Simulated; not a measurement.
# The cost of calculations on Zn15GaO16

The system is a supercell of composition Zn15GaO16 with a charge of −1 per cell. A run at the HSE06 level (32 atoms, 1×1×1 shifted k mesh) finished in 71 s, on 8 threads of an AMD EPYC (Zen 3), building on an earlier run.

Cell: 32 atoms, edges of 6.560, 6.560 and 10.588 Å, angles of 90°, 90° and 120°, 12.33 Å³ per atom. Single points with forces, computed with an electronic-structure code. Settings: a 1×1×1 shifted k mesh; no spin polarisation. Each one ran with 8 threads of an AMD EPYC (Zen 3).

| Method | Basis | Gap (eV) | Largest force (eV/Å) | Wall time | Notes |
| --- | --- | --- | --- | --- | --- |
| PBE | PAW (an earlier set), 550 eV | 0.91 | 0.014 | 12 s |  |
| r²SCAN | PAW (an earlier set), 500 eV | 0.96 | 0.165 | 13 s |  |
| HSE06 | PAW (an earlier set), 420 eV | 1.28 | 0.193 | 71 s | started from an earlier run; also populations and analysis of states |

No ratio to PBE is drawn for r²SCAN or HSE06, since the runs differ in settings. At one k point in this cell, the results of HSE06 may be off.

The HSE06 run was launched with `dft run input.yaml --threads 8 --pin off --max-ram 19783MiB --backend cpu --events-out ev --progress --plain --runs-dir out`.

Each time is the wall time of a single run on a host shared with other jobs, which makes it rough. The program was a development build of December 2026, and later builds may differ in speed. Gaps lie between the cell's highest filled and lowest empty level on the k mesh. The 1×1×1 mesh is coarse, and a denser one would cost more. The results hold for the settings shown, and need not be converged.
